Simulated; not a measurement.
# Cd6S5 at 2 levels of theory: results, times and hardware

Cd6S5 has 11 atoms, and is taken here with a charge of −1 and with spin multiplicity 2. A run at the PBE0-D4/def2-SVP level (276 basis functions) needed 43 s, on 4 threads of an Arm Neoverse V1, building on an earlier run. Every run below took under a minute.

Neighbour distances: Cd–Cd 2.99 to 3.37 Å, Cd–S 2.35 to 3.09 Å, S–S 2.14 to 2.16 Å. Single points, computed with an electronic-structure code. Settings: def2-SVP (276 functions); unrestricted; no search from other starts; core potential; started from an earlier run. Each one ran with 4 threads of an Arm Neoverse V1.

| Method | Energy (hartree) | Wall time |
| --- | --- | --- |
| PBE-D4 | −2996.25566 | 21 s |
| PBE0-D4 | −2996.33709 | 43 s |

No ratio is drawn from the two times, because of a start from an earlier run.

The PBE0-D4 run was launched with `dft run in.yaml --threads 4 --pin off --events-out ev --progress --plain --max-ram 6963MiB`.

Times are wall-clock times, each measured once on a host shared with other jobs, which makes it rough. The times of the program are those of a development build of December 2026. Results belong to these settings; their convergence is not shown here.
